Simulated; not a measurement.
# CH3AlGaP: results and run times by method

CH3AlGaP has 7 atoms, and is taken here as neutral and with spin multiplicity 1. A run at the CCSD(T)/def2-SVP level (97 basis functions) took 25 s, on 1 thread of an AMD EPYC (Zen 3). Every run below took under a minute.

Neighbour distances include: Ga–P 2.41 Å, Al–P 2.24 Å, C–P 2.07 Å, Al–C 1.95 Å. Single points, run with an electronic-structure code. Hardware for each run: 1 thread of an AMD EPYC (Zen 3).
- PBE0 (def2-TZVPD, 204 functions; also forces): 39 s; energy −2548.01038 hartree, HOMO–LUMO gap 4.09 eV, dipole 1.44 D
- MP2 (def2-TZVPP, 205 functions; 20 frozen orbitals): 33 s; energy −2546.11696 hartree, correlation energy −0.60336 hartree
- CCSD(T) (def2-SVP, 97 functions; 20 frozen orbitals): 25 s; energy −2545.58333 hartree, correlation energy −0.56372 hartree

No ratio to PBE0/def2-TZVPD is drawn for MP2/def2-TZVPP or CCSD(T)/def2-SVP, since the runs differ in settings.

Another geometry was used too. Neighbour distances include: Ga–P 2.40 Å, Al–P 2.23 Å, C–P 2.09 Å, Al–C 1.97 Å. Single point, computed with an electronic-structure code. Settings: def2-SVP (97 functions); no search from other starts. r²SCAN-D4 took 7.5 s on 1 thread of an AMD EPYC (Zen 3). Result: energy −2547.97455 hartree.

The CCSD(T)/def2-SVP run was launched with `dft run input.yaml --threads 1 --pin off --max-ram 2610MiB --events-out events.jsonl --progress --plain --runs-dir runs`.

Times are wall-clock times, each measured once on a shared host, where other jobs can slow it. The times of the program are those of a development build of December 2026. Unless noted, its times include a search for a lower state from other starts. The results hold for the settings shown, and need not be converged.
